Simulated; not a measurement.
# The cost of calculations on Mg5H10

Mg5H10 has 15 atoms, and is taken here as neutral and with spin multiplicity 1. A run at the CCSD(T)/def2-SVP level (140 basis functions) finished in 66 s, on 4 threads of an Arm Neoverse V1, building on an earlier run. Every run below took under five minutes.

Neighbour distances: Mg–Mg 2.86 to 3.16 Å, Mg–H 1.70 to 2.10 Å. Single points, computed with an electronic-structure code. Settings: no search from other starts; started from an earlier run. Hardware for each run: 4 threads of an Arm Neoverse V1.

| Method | Basis | Energy (hartree) | Correlation energy (hartree) | HOMO–LUMO gap (eV) | Dipole (D) | Wall time | Notes |
| --- | --- | --- | --- | --- | --- | --- | --- |
| PBE-D4 | def2-TZVP (220 functions) | −1005.74628 | – | 3.63 | 5.09 | 3.6 s | also forces |
| revPBE-D4 | def2-TZVP (220 functions) | −1006.20544 | – | 3.71 | – | 3.0 s |  |
| r²SCAN-D4 | def2-TZVP (220 functions) | −1006.26254 | – | 4.25 | – | 7.0 s |  |
| HF | def2-TZVP (220 functions) | −1003.85796 | – | 10.51 | – | 2.8 s |  |
| PBE0-D4 | def2-TZVP (220 functions) | −1005.86032 | – | 5.44 | – | 4.9 s |  |
| ωB97X-V | def2-TZVP (220 functions) | −1006.23247 | – | 9.49 | – | 14 s |  |
| MP2 | def2-TZVP (220 functions) | −1004.93968 | −1.08169 | – | – | 3.7 s | 5 frozen orbitals |
| CCSD(T) | def2-SVP (140 functions) | −1003.85987 | −0.37969 | – | – | 66 s | 5 frozen orbitals |

No ratio to PBE-D4/def2-TZVP is drawn for the higher levels, since the runs differ in settings.

The CCSD(T)/def2-SVP run was launched with `dft run in.yaml --threads 4 --pin off --events-out ev --progress --plain --max-ram 4787MiB`.

Times are wall-clock times, each measured once on a shared host, where other jobs can slow it. The program was a development build of December 2026, and later builds may differ in speed. Results belong to these settings; their convergence is not shown here.
